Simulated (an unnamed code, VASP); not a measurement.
# CoS at 2 levels of theory: results, times and hardware

The system is a crystal of composition CoS. A run at the r²SCAN level (4 atoms, 8×8×5 k mesh) needed 4.9 s in the unnamed code, on 2 threads of an Arm Neoverse V1.

Starting cell: 4 atoms, space group P6_3/mmc, edges of 3.347, 3.347 and 5.134 Å, angles of 90°, 90° and 120°, 12.45 Å³ per atom. Relaxation of cell and atoms, run with VASP 6.6.1. Settings: plane waves to 600 eV with PAW (Co, S); a 15×15×8 k mesh; no spin polarisation; LDA with 1 MPI rank on an AMD EPYC 7R13 (Zen 3). Result: relaxed volume 11.59 Å³/atom, no gap.

A busy host probably lengthened the run of LDA.

Another cell: 4 atoms, space group P6_3/mmc, edges of 3.367, 3.367 and 5.160 Å, angles of 90°, 90° and 120°, 12.67 Å³ per atom. Single point with forces and stress, run with the unnamed code. Settings: plane waves to 500 eV with PAW; an 8×8×5 k mesh; no spin polarisation. r²SCAN took 4.9 s on 2 threads of an Arm Neoverse V1. Result: no gap, pressure −4.4 GPa.

The r²SCAN run was launched with `dft run input.yaml --threads 2 --pin off --max-ram 5120MiB --backend cpu --events-out ev --progress --plain --runs-dir out`.

Each time is the wall time of a single run on a shared host, where other jobs can slow it. The times of the unnamed code are those of a development build of December 2026. The results hold for the settings shown, and need not be converged.
